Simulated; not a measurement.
What PBE and PBE0 cost for Ge3H6

Ge3H6 has 9 atoms, and is taken here with a charge of −1 and with spin multiplicity 2. A run at the PBE0-D4/def2-TZVPD level (216 basis functions) took 2.8 min, on 4 threads of an Arm Neoverse V1, building on an earlier run.

Neighbour distances: Ge–Ge 2.46 Å, Ge–H 1.55 Å. Single points, computed with an electronic-structure code. Settings: def2-TZVPD (216 functions); unrestricted; no search from other starts; started from an earlier run. Each run used 4 threads of an Arm Neoverse V1.

Method     Energy (hartree)  Wall time
PBE-D4     −6233.63283       19 s
r²SCAN-D4  −6234.54857       64 s
PBE0-D4    −6233.79233       2.8 min

No ratio to PBE-D4 is drawn for r²SCAN-D4 or PBE0-D4, because of a start from an earlier run. The highest filled level lies above zero in at least one run, where the extra charge is then held only by the finite basis.

The PBE0-D4 run was launched with:
    dft run in.yaml --threads 4 --pin off --events-out ev --progress --plain --max-ram 3916MiB

Each time is the wall time of a single run on a host shared with other jobs, which makes it rough. The program was a development build of December 2026, and later builds may differ in speed. Results belong to these settings; their convergence is not shown here.
